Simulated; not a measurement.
TlBiSe2 at 2 levels of theory: results, times and hardware

The system is a crystal of composition TlBiSe2. A run at the r²SCAN level (8 atoms, 6×4×4 k mesh) took 51 s, on 2 threads of an Arm Neoverse V1. Every run below took under a minute.

Cell: 8 atoms, space group Pmmn, edges of 4.233, 6.118 and 9.271 Å, angles of 90°, 30.01 Å³ per atom. Single points with forces, stress and bands on a path, run with an electronic-structure code. Settings: a 6×4×4 k mesh; no spin polarisation. Each one ran with 2 threads of an Arm Neoverse V1.

Method  Basis        Gap (eV)  Pressure (GPa)  Largest force (eV/Å)  Wall time
PBE     PAW, 420 eV  none      1.0             0.169                 23 s
r²SCAN  PAW, 500 eV  0.12      0.0             0.005                 51 s

No ratio is drawn from the two times, since the runs differ in settings.

The r²SCAN run was launched with:
    dft run input.yaml --threads 2 --pin off --max-ram 3686MiB --backend cpu --events-out ev --progress --plain --runs-dir out

Times are wall-clock times, each measured once on a host shared with other jobs, which makes it rough. The times of the program are those of a development build of December 2026. Gaps are read on the k mesh, which can miss the band edges. The results hold for the settings shown, and need not be converged.
